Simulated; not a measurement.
Si2NH9: results and run times by method

Si2NH9 (SMILES [H][H].[SiH3]N[SiH3]) has 12 atoms, and is taken here as neutral and with spin multiplicity 1. A run at the CCSD(T)/def2-TZVPPD level (286 basis functions) took 1.7 min, on 4 threads of an Arm Neoverse V2. Every run below took under five minutes.

Neighbour distances: Si–N 1.73 Å, Si–H 1.48 to 1.49 Å, N–H 1.01 Å, H–H 0.75 Å. No bond of normal length joins H2 and Si2NH7, which come within 2.85 Å. Single points, run with an electronic-structure code. Each run used 4 threads of an Arm Neoverse V2.

Method     Basis                        Energy (hartree)  Correlation energy (hartree)  HOMO–LUMO gap (eV)  Wall time  Notes
PBE-D4     def2-TZVPPD (286 functions)  −638.81089        –                             –                   2.0 s
revPBE-D4  def2-TZVPPD (286 functions)  −639.07684        –                             –                   2.2 s
B97M-V     def2-TZVPPD (286 functions)  −639.04007        –                             –                   9.5 s
r²SCAN-D4  def2-TZVPPD (286 functions)  −639.10883        –                             –                   4.0 s
HF         STO-3G (32 functions)        −630.16049        –                             –                   0.10 s
B3LYP-D4   def2-TZVPPD (286 functions)  −639.26996        –                             –                   3.0 s
HSE06-D4   def2-TZVPPD (286 functions)  −638.86452        –                             –                   2.8 s
PBE0-D4    def2-TZVPPD (286 functions)  −638.88238        –                             7.29                2.8 s
B2PLYP     def2-TZVPPD (286 functions)  −638.90557        –                             –                   5.5 s      11 frozen orbitals
MP2        def2-QZVPPD (512 functions)  −638.17852        −0.54105                      –                   19 s       11 frozen orbitals
CCSD(T)    def2-TZVPPD (286 functions)  −638.19763        −0.58195                      –                   1.7 min    11 frozen orbitals

At the same numerical settings on the same kind of machine, PBE0-D4/def2-TZVPPD took about 1.3 times as long as PBE-D4/def2-TZVPPD, B2PLYP/def2-TZVPPD about 2.7 times and CCSD(T)/def2-TZVPPD about 51 times. No ratio to PBE-D4/def2-TZVPPD is drawn for MP2/def2-QZVPPD, since the runs differ in settings.

The CCSD(T)/def2-TZVPPD run was launched with:
    dft run in.yaml --threads 4 --pin off --events-out ev --progress --plain --max-ram 9574MiB

Times are wall-clock times, each measured once on a shared host, where other jobs can slow it. The program was a development build of December 2026, and later builds may differ in speed. Unless noted, its times include a search for a lower state from other starts. Results belong to these settings; their convergence is not shown here.
